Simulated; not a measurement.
# How long does CCSD(T) take for LiSi2H3F?

LiSi2H3F has 7 atoms, and is taken here with a charge of +1 and with spin multiplicity 1. A run at the CCSD(T)/def2-TZVPP level (176 basis functions) needed 28 s, on 2 threads of an Arm Neoverse V1. Every run below took under a minute.

Neighbour distances: Si–Si 2.17 Å, Si–F 1.58 Å, Si–H 1.47 to 1.48 Å. No bond of normal length joins Li and Si2H3F, which come within 3.19 Å. Single points, computed with an electronic-structure code. Settings: def2-TZVPP (176 functions). Hardware for each run: 2 threads of an Arm Neoverse V1.

| Method | Energy (hartree) | Correlation energy (hartree) | HOMO–LUMO gap (eV) | Wall time | Notes |
| --- | --- | --- | --- | --- | --- |
| PBE-D4 | −687.58737 | – | – | 2.0 s |  |
| r²SCAN-D4 | −687.90163 | – | – | 4.7 s |  |
| B3LYP-D4 | −688.06038 | – | – | 3.4 s |  |
| PBE0-D4 | −687.64370 | – | 4.42 | 2.8 s |  |
| ωB97M-V | −687.91580 | – | – | 9.5 s |  |
| CCSD(T) | −686.93821 | −0.57129 | – | 28 s | 11 frozen orbitals |

On like hardware and at like settings, r²SCAN-D4 took about 2.3 times as long as PBE-D4, ωB97M-V about 4.7 times and CCSD(T) about 14 times.

The CCSD(T) run was launched with `dft run in.yaml --threads 2 --pin off --events-out ev --progress --plain --max-ram 4352MiB`.

Each time is the wall time of a single run on a shared host, where other jobs can slow it. The program was a development build of December 2026, and later builds may differ in speed. Unless noted, its times include a search for a lower state from other starts. Results belong to these settings; their convergence is not shown here.
